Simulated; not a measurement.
# C3H4F3NO: results and run times by method

C3H4F3NO (SMILES NC(=O)C(F)C(F)F) has 12 atoms, and is taken here as neutral and with spin multiplicity 1. A run at the r²SCAN-D4/def2-SVP level (132 basis functions) took 1.8 s, on 4 threads of an Arm Neoverse V1.

Neighbour distances include: C–F 1.34 to 1.38 Å, C–O 1.20 Å, C–N 1.34 Å, C–C 1.54 to 1.55 Å. Single points, computed with an electronic-structure code. Hardware for each run: 4 threads of an Arm Neoverse V1.

| Method | Basis | Energy (hartree) | Wall time | Notes |
| --- | --- | --- | --- | --- |
| r²SCAN-D4 | def2-SVP (132 functions) | −545.56762 | 1.8 s | no search from other starts |
| HF | STO-3G (44 functions) | −536.20070 | 0.18 s |  |

No cost ratio is given, since the runs differ in settings.

The r²SCAN-D4/def2-SVP run was launched with `dft run input.yaml --threads 4 --pin off --max-ram 7830MiB --events-out events.jsonl --progress --plain --runs-dir runs`.

Each time is the wall time of a single run on a host shared with other jobs, which makes it rough. The program was a development build of December 2026, and later builds may differ in speed. Unless noted, its times include a search for a lower state from other starts. Results belong to these settings; their convergence is not shown here.
